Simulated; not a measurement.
Timings for SiHBrCl2: PBE, CCSD(T) and more

SiHBrCl2 has 5 atoms, and is taken here as neutral and with spin multiplicity 1. A run at the CCSD(T)/def2-TZVPP level (188 basis functions) took 44 s, on 4 threads of an Arm Neoverse V1.

Neighbour distances: Si–Br 2.20 Å, Si–Cl 2.03 Å, Si–H 1.47 Å. The geometry need not be a minimum. Single points, run with an electronic-structure code. Each one ran with 4 threads of an Arm Neoverse V1.

Method     Basis                       Energy (hartree)  Correlation energy (hartree)  HOMO–LUMO gap (eV)  Wall time  Notes
BLYP-D4    def2-TZVPP (188 functions)  −3784.86591       –                             –                   1.3 s
PBE-D4     def2-TZVPP (188 functions)  −3783.93405       –                             –                   1.2 s
B97M-V     def2-TZVPP (188 functions)  −3784.06690       –                             –                   5.5 s
r²SCAN-D4  def2-TZVPP (188 functions)  −3784.74344       –                             –                   3.2 s
B3LYP-D4   def2-TZVPP (188 functions)  −3784.92538       –                             –                   2.0 s
PBE0-D4    def2-TZVPP (188 functions)  −3784.12623       –                             8.44                2.4 s
ωB97M-V    def2-TZVPP (188 functions)  −3784.63641       –                             –                   6.5 s
B2PLYP     def2-TZVPP (188 functions)  −3784.07832       –                             –                   3.3 s      24 frozen orbitals
MP2        def2-QZVPP (329 functions)  −3782.34539       −1.13588                      –                   9.5 s      24 frozen orbitals
RPA@PBE    def2-TZVPP (188 functions)  −3782.29432       −1.22377                      –                   2.7 s      24 frozen orbitals
CCSD(T)    def2-TZVPP (188 functions)  −3781.96710       −0.84155                      –                   44 s       24 frozen orbitals

On like hardware and at like settings, B2PLYP/def2-TZVPP took about 2.6 times as long as PBE-D4/def2-TZVPP, RPA@PBE/def2-TZVPP about 2.2 times and CCSD(T)/def2-TZVPP about 35 times. No ratio to PBE-D4/def2-TZVPP is drawn for MP2/def2-QZVPP, since the runs differ in settings.

The CCSD(T)/def2-TZVPP run was launched with:
    dft run in.yaml --threads 4 --pin off --events-out ev --progress --plain --max-ram 9574MiB

Times are wall-clock times, each measured once on a host shared with other jobs, which makes it rough. The program was a development build of December 2026, and later builds may differ in speed. Unless noted, its times include a search for a lower state from other starts. The results hold for the settings shown, and need not be converged.
